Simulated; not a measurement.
# Timings for SiH3SeO: PBE, CCSD(T) and more

SiH3SeO has 6 atoms, and is taken here with a charge of −1 and with spin multiplicity 1. A run at the CCSD(T)/def2-TZVPPD level (196 basis functions) finished in 1.7 min, on 2 threads of an Arm Neoverse V1. Every run below took under five minutes.

Neighbour distances: Si–Se 2.40 Å, Si–O 1.55 Å, Se–H 1.47 Å, Si–H 1.51 Å. Single points, computed with an electronic-structure code. Settings: def2-TZVPPD (196 functions). Each one ran with 2 threads of an Arm Neoverse V1.
- PBE-D4: 3.0 s; energy −2767.64422 hartree
- r²SCAN-D4: 6.5 s; energy −2768.15784 hartree
- B3LYP-D4: 4.7 s; energy −2768.30117 hartree
- PBE0-D4: 4.2 s; energy −2767.74423 hartree, HOMO–LUMO gap 5.28 eV
- ωB97M-V: 14 s; energy −2768.04761 hartree
- CCSD(T) (15 frozen orbitals): 1.7 min; energy −2766.22441 hartree, correlation energy −0.70644 hartree

On like hardware and at like settings, r²SCAN-D4 took about 2.2 times as long as PBE-D4, ωB97M-V about 4.7 times and CCSD(T) about 35 times.

The CCSD(T) run was launched with `dft run in.yaml --threads 2 --pin off --events-out ev --progress --plain --max-ram 4352MiB`.

Each time is the wall time of a single run on a shared host, where other jobs can slow it. The times of the program are those of a development build of December 2026. Unless noted, its times include a search for a lower state from other starts. The results hold for the settings shown, and need not be converged.
